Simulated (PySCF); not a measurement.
Timings for CH5Cl2Si: PBE, CCSD(T) and more

CH5Cl2Si has 9 atoms, and is taken here as neutral and with spin multiplicity 2. A run at the CCSD(T)/def2-SVP level (93 basis functions) needed 74 s in PySCF, on 2 threads of an Intel Xeon Platinum 8488C (Sapphire Rapids). Every run below took under five minutes.

Neighbour distances: Si–Cl 2.05 Å, Si–H 1.48 to 1.58 Å, C–H 1.08 Å. No bond of normal length joins SiH2Cl2 and CH3, which come within 1.63 Å. The geometry comes from a search for a transition state. Single points, computed with PySCF 2.14.0. Settings: unrestricted; density fitting. Each one ran with 2 threads of an Intel Xeon Platinum 8488C (Sapphire Rapids).

Method     Basis                       Energy (hartree)  Correlation energy (hartree)  Dipole (D)  Wall time  Notes
PBE-D4     def2-TZVPP (227 functions)  −1250.49376       –                             1.48        23 s
SVWN5      def2-TZVPP (227 functions)  −1246.54819       –                             1.44        14 s
r²SCAN-D4  def2-TZVPP (227 functions)  −1250.96762       –                             1.64        49 s
B3LYP-D4   def2-TZVPP (227 functions)  −1251.14360       –                             1.64        25 s
PBE0-D4    def2-TZVPP (227 functions)  −1250.60387       –                             1.68        4.6 min
ωB97M-V    def2-TZVPP (227 functions)  −1250.97002       –                             1.67        96 s
PBE-QIDH   def2-TZVPP (227 functions)  −1250.33839       –                             –           3.3 min    16 frozen orbitals
MP2        def2-TZVPP (227 functions)  −1249.46035       −0.67260                      –           73 s       16 frozen orbitals
CCSD(T)    def2-SVP (93 functions)     −1248.89239       −0.57427                      –           74 s       16 frozen orbitals

At the same numerical settings on the same kind of machine, ωB97M-V/def2-TZVPP took about 4.3 times as long as PBE-D4/def2-TZVPP, PBE-QIDH/def2-TZVPP about 8.7 times and MP2/def2-TZVPP about 3.2 times. No ratio to PBE-D4/def2-TZVPP is drawn for CCSD(T)/def2-SVP, since the runs differ in settings.

The CCSD(T)/def2-SVP run was launched with:
    python input.py

Times are wall-clock times, each measured once on a host shared with other jobs, which makes it rough. The results hold for the settings shown, and need not be converged.
